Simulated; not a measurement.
Timings for GaGe63: r²SCAN and HSE06

The system is a supercell of composition GaGe63 with a charge of −2 per cell. A run at the HSE06 level (64 atoms, 1×1×1 shifted k mesh) needed 2.6 min, on one NVIDIA GB300 GPU and 8 threads of an Arm Neoverse V2. Every run below took under five minutes.

Cell: 64 atoms, edges of 11.351 Å, angles of 90°, 22.85 Å³ per atom. Single points with forces, populations and analysis of states, run with an electronic-structure code. Settings: a 1×1×1 shifted k mesh; spin-polarised; symmetry off. Hardware for each run: one NVIDIA GB300 GPU and 8 threads of an Arm Neoverse V2.

Method  Basis        Gap (eV)  Largest force (eV/Å)  Net moment (μB)  Wall time
r²SCAN  PAW, 500 eV  0.11      0.053                 0.99             17 s
HSE06   PAW, 420 eV  –         0.098                 –                2.6 min

No cost ratio is given, since the runs differ in settings. At one k point in this cell, the results of HSE06 may be off.

The HSE06 run was launched with:
    dft run in.yaml --threads 8 --pin off --max-ram 118750MiB --runs-dir r --events-out ev --progress --plain --backend cuda --devices 0,

Times are wall-clock times, each measured once on a host shared with other jobs, which makes it rough. Other jobs may have used the GPU too. The times of the program are those of a development build of December 2026. With spin, its times can include a search for a lower state. Gaps lie between the cell's highest filled and lowest empty level on the k mesh. Results belong to these settings; their convergence is not shown here.
